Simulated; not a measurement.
ScAl35N36: results and run times by method

The system is a supercell of composition ScAl35N36 with a charge of +1 per cell. A run at the HSE06 level (72 atoms, 1×1×1 shifted k mesh) finished in 3.3 min, on 8 threads of an Intel Xeon Platinum 8488C (Sapphire Rapids), building on an earlier run. Every run below took under five minutes.

Cell: 72 atoms, edges of 9.389, 9.389 and 10.035 Å, angles of 90°, 90° and 120°, 10.64 Å³ per atom. Single points with forces, computed with an electronic-structure code. Settings: spin-polarised; total moment held. Hardware for each run: 8 threads of an Intel Xeon Platinum 8488C (Sapphire Rapids).

Method  Basis                         k mesh         Gap (eV)  Largest force (eV/Å)  Net moment (μB)  Wall time  Notes
PBE     PAW (an earlier set), 420 eV  2×2×2 shifted  0.03      0.136                 1.00             47 s       started from an earlier run; also populations, field gradients and analysis of states
r²SCAN  PAW (an earlier set), 500 eV  1×1×1 shifted  0.08      0.109                 1.00             51 s
HSE06   PAW (an earlier set), 420 eV  1×1×1 shifted  0.35      0.103                 1.00             3.3 min    started from an earlier run; also populations, field gradients and analysis of states

No ratio to PBE is drawn for r²SCAN or HSE06, since the runs differ in settings. At one k point in this cell, the results of HSE06 may be off.

The HSE06 run was launched with:
    dft run input.yaml --threads 8 --pin off --max-ram 19783MiB --backend cpu --events-out ev --progress --plain --runs-dir out

Times are wall-clock times, each measured once on a host shared with other jobs, which makes it rough. The times of the program are those of a development build of December 2026. With spin, its times can include a search for a lower state. Gaps lie between the cell's highest filled and lowest empty level on the k mesh. The 1×1×1 mesh is coarse, and a denser one would cost more. The results hold for the settings shown, and need not be converged.
